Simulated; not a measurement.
C2H5BrOSi at 11 levels of theory: results, times and hardware

C2H5BrOSi (SMILES OC([SiH3])=CBr) has 10 atoms, and is taken here as neutral and with spin multiplicity 1. A run at the CCSD(T)/def2-TZVPP level (253 basis functions) needed 4.3 min, on 4 threads of an Arm Neoverse V1. Every run below took under five minutes.

Neighbour distances include: C–Br 1.89 Å, Si–C 1.88 Å, C–O 1.35 Å, C–C 1.33 Å. Single points, computed with an electronic-structure code. Hardware for each run: 4 threads of an Arm Neoverse V1.

Method      Basis                        Energy (hartree)  Correlation energy (hartree)  HOMO–LUMO gap (eV)  Dipole (D)  Wall time  Notes
BLYP-D4     def2-TZVPP (253 functions)   −3018.13174       –                             4.56                –           2.4 s
revPBE-D4   def2-TZVPP (253 functions)   −3017.83713       –                             4.57                –           2.4 s
B97M-V      def2-TZVPP (253 functions)   −3017.57979       –                             5.02                –           11 s
r²SCAN-D4   def2-TZVPP (253 functions)   −3018.01482       –                             4.94                0.56        6.0 s      also forces
HSE06-D4    def2-TZVPP (253 functions)   −3017.53876       –                             5.86                –           4.4 s
PBE0-D4     def2-TZVPP (253 functions)   −3017.54924       –                             6.64                –           4.1 s
r²SCANh-D4  def2-TZVPP (253 functions)   −3018.00350       –                             5.72                –           7.0 s
B2PLYP      def2-TZVPP (253 functions)   −3017.51385       –                             –                   –           7.5 s      17 frozen orbitals
MP2         aug-cc-pVTZ (362 functions)  −3015.88454       −0.93700                      –                   –           14 s       17 frozen orbitals
RPA@PBE     def2-TZVPP (253 functions)   −3016.37353       −1.53909                      –                   –           6.5 s      17 frozen orbitals
CCSD(T)     def2-TZVPP (253 functions)   −3015.94070       −1.03833                      –                   –           4.3 min    17 frozen orbitals

At the same numerical settings on the same kind of machine, B2PLYP/def2-TZVPP took about 3.1 times as long as BLYP-D4/def2-TZVPP, RPA@PBE/def2-TZVPP about 2.7 times and CCSD(T)/def2-TZVPP about 110 times. No ratio to BLYP-D4/def2-TZVPP is drawn for r²SCAN-D4/def2-TZVPP or MP2/aug-cc-pVTZ, since the runs differ in settings.

The CCSD(T)/def2-TZVPP run was launched with:
    dft run in.yaml --threads 4 --pin off --events-out ev --progress --plain --max-ram 10444MiB

Each time is the wall time of a single run on a host shared with other jobs, which makes it rough. The program was a development build of December 2026, and later builds may differ in speed. Unless noted, its times include a search for a lower state from other starts. Results belong to these settings; their convergence is not shown here.
